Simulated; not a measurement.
How long does CCSD(T) take for C3H16BNSi2?

C3H16BNSi2 has 23 atoms, and is taken here as neutral and with spin multiplicity 1. A run at the CCSD(T)/def2-TZVPP level (463 basis functions) finished in 14 s, on one NVIDIA H100 GPU and 4 threads of an AMD EPYC 7R13 (Zen 3). Every run below took under a minute.

Neighbour distances include: Si–N 1.79 Å, B–N 1.76 Å, B–C 1.61 to 1.62 Å, Si–H 1.47 to 1.49 Å. The geometry need not be a minimum. Single points, run with an electronic-structure code.

Method     Basis                       Energy (hartree)  Correlation energy (hartree)  HOMO–LUMO gap (eV)  Wall time  Hardware                                            Notes
LDA        def2-TZVPP (463 functions)  −778.41326        –                             –                   2.4 s      1 × NVIDIA H100 + 4 threads, AMD EPYC 7R13 (Zen 3)
PBE-D4     def2-TZVPP (463 functions)  −782.09204        –                             –                   3.0 s      1 × NVIDIA H100 + 4 threads, AMD EPYC 7R13 (Zen 3)
B97M-V     def2-TZVPP (463 functions)  −782.54261        –                             –                   3.9 s      1 × NVIDIA H100 + 4 threads, AMD EPYC 7R13 (Zen 3)
r²SCAN-D4  def2-TZVPP (463 functions)  −782.50537        –                             –                   2.8 s      1 × NVIDIA H100 + 4 threads, AMD EPYC 7R13 (Zen 3)
HF         STO-3G (59 functions)       −770.94554        –                             –                   0.35 s     4 threads, AMD EPYC 7R13 (Zen 3)
B3LYP-D4   def2-TZVPP (463 functions)  −782.77880        –                             –                   2.9 s      1 × NVIDIA H100 + 4 threads, AMD EPYC 7R13 (Zen 3)
PBE0-D4    def2-TZVPP (463 functions)  −782.19545        –                             6.93                3.4 s      1 × NVIDIA H100 + 4 threads, AMD EPYC 7R13 (Zen 3)
ωB97M-V    def2-TZVPP (463 functions)  −782.51094        –                             –                   6.0 s      1 × NVIDIA H100 + 4 threads, AMD EPYC 7R13 (Zen 3)
B2PLYP     def2-TZVPP (463 functions)  −782.23969        –                             –                   3.3 s      1 × NVIDIA H100 + 4 threads, AMD EPYC 7R13 (Zen 3)  15 frozen orbitals
MP2        def2-QZVPP (905 functions)  −781.30937        −1.22304                      –                   6.0 s      1 × NVIDIA H100 + 4 threads, AMD EPYC 7R13 (Zen 3)  15 frozen orbitals
RPA@PBE    def2-TZVPP (463 functions)  −781.99700        −2.02420                      –                   4.3 s      1 × NVIDIA H100 + 4 threads, AMD EPYC 7R13 (Zen 3)  15 frozen orbitals
CCSD(T)    def2-TZVPP (463 functions)  −781.34808        −1.28989                      –                   14 s       1 × NVIDIA H100 + 4 threads, AMD EPYC 7R13 (Zen 3)  15 frozen orbitals

No ratio to PBE-D4/def2-TZVPP is drawn for the higher levels, because of different settings or a GPU on a shared host.

The CCSD(T)/def2-TZVPP run was launched with:
    dft run in.yaml --threads 4 --pin off --events-out ev --progress --plain --max-ram 66560MiB --backend cuda --devices 0, --max-vram 37GiB

Times are wall-clock times, each measured once on a host shared with other jobs, which makes it rough. Other jobs may have used the GPU too. The times of the program are those of a development build of December 2026. Unless noted, its times include a search for a lower state from other starts. The results hold for the settings shown, and need not be converged.
